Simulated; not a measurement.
# The cost of calculations on CH4AlB

CH4AlB (SMILES B[CH-][AlH+]) has 7 atoms, and is taken here as neutral and with spin multiplicity 1. A run at the r²SCAN-D4/def2-SVP level (66 basis functions) needed 2.1 s, on 1 thread of an Intel Xeon at 2.5 GHz (Skylake/Cascade Lake). Every run below took under ten seconds.

Neighbour distances include: Al–C 1.87 Å, B–C 1.49 Å, Al–H 1.60 Å, C–H 1.09 Å. Single points, computed with an electronic-structure code. Hardware for each run: 1 thread of an Intel Xeon at 2.5 GHz (Skylake/Cascade Lake).

| Method | Basis | Energy (hartree) | Wall time | Notes |
| --- | --- | --- | --- | --- |
| r²SCAN-D4 | def2-SVP (66 functions) | −307.49972 | 2.1 s | no search from other starts |
| HF | STO-3G (23 functions) | −302.99693 | 0.29 s |  |

No cost ratio is given, since the runs differ in settings.

The r²SCAN-D4/def2-SVP run was launched with `dft run input.yaml --threads 1 --pin off --max-ram 2610MiB --events-out events.jsonl --progress --plain --runs-dir runs`.

Each time is the wall time of a single run on a shared host, where other jobs can slow it. The times of the program are those of a development build of December 2026. Unless noted, its times include a search for a lower state from other starts. The results hold for the settings shown, and need not be converged.
